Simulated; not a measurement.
# MgW30: results and run times by method

The system is a supercell of composition MgW30. A run at the r²SCAN level (31 atoms, 2×2×2 k mesh) finished in 36 s, on 8 threads of an Arm Neoverse V1. Every run below took under five minutes.

Cell: 31 atoms, edges of 9.006 Å, angles of 60°, 16.66 Å³ per atom. Single points with forces, computed with an electronic-structure code. Settings: no spin polarisation. Hardware for each run: 8 threads of an Arm Neoverse V1.
- PBE (plane waves to 420 eV with PAW (an earlier set); 4×4×4 mesh): 2.1 min; no gap, largest force 0.233 eV/Å
- r²SCAN (plane waves to 500 eV with PAW (an earlier set); 2×2×2 mesh): 36 s; no gap, largest force 0.107 eV/Å

No ratio is drawn from the two times, since the runs differ in settings.

The r²SCAN run was launched with `dft run input.yaml --threads 8 --pin off --max-ram 18841MiB --backend cpu --events-out ev --progress --plain --runs-dir out`.

Each time is the wall time of a single run on a shared host, where other jobs can slow it. The times of the program are those of a development build of December 2026. Results belong to these settings; their convergence is not shown here.
